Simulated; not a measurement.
# GeSi2H5F2: results and run times by method

GeSi2H5F2 has 10 atoms, and is taken here with a charge of +1 and with spin multiplicity 1. A run at the r²SCAN-D4/def2-SVP level (121 basis functions) needed 2.4 s, on 2 threads of an Arm Neoverse V2.

Neighbour distances: Ge–F 1.80 to 1.89 Å, Si–Si 2.37 Å, Si–H 1.47 Å. No bond of normal length joins GeF2 and Si2H5, which come within 2.39 Å. Single points, computed with an electronic-structure code. Each run used 2 threads of an Arm Neoverse V2.

| Method | Basis | Energy (hartree) | HOMO–LUMO gap (eV) | Wall time | Notes |
| --- | --- | --- | --- | --- | --- |
| r²SCAN-D4 | def2-SVP (121 functions) | −2857.70442 | 4.74 | 2.4 s | no search from other starts |
| HF | STO-3G (51 functions) | −2821.75844 | – | 0.28 s |  |

No ratio is drawn from the two times, since the runs differ in settings.

The r²SCAN-D4/def2-SVP run was launched with `dft run input.yaml --threads 2 --pin off --max-ram 4350MiB --events-out events.jsonl --progress --plain --runs-dir runs`.

Times are wall-clock times, each measured once on a shared host, where other jobs can slow it. The program was a development build of December 2026, and later builds may differ in speed. Unless noted, its times include a search for a lower state from other starts. Results belong to these settings; their convergence is not shown here.
